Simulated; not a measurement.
# What B97 and B2PLYP cost for C2H7BSi

C2H7BSi has 11 atoms, and is taken here with a charge of −1 and with spin multiplicity 2. A run at the B2PLYP/def2-mTZVP level (100 basis functions) finished in 10 s, on 2 threads of an Arm Neoverse V1.

Neighbour distances include: Si–C 1.87 Å, C–C 1.35 Å, B–C 1.54 Å, Si–H 1.49 Å. Single points, run with an electronic-structure code. Settings: unrestricted. Each one ran with 2 threads of an Arm Neoverse V1.
- B97 (aug-cc-pVDZ, 159 functions): 50 s; energy −394.66874 hartree
- B2PLYP (def2-mTZVP, 100 functions; 8 frozen orbitals; also forces): 10 s; energy −394.48019 hartree

No ratio is drawn from the two times, since the runs differ in settings.

The B2PLYP/def2-mTZVP run was launched with `dft run in.yaml --threads 2 --pin off --events-out ev --progress --plain --max-ram 4352MiB`.

Times are wall-clock times, each measured once on a shared host, where other jobs can slow it. The program was a development build of December 2026, and later builds may differ in speed. Unless noted, its times include a search for a lower state from other starts. Results belong to these settings; their convergence is not shown here.
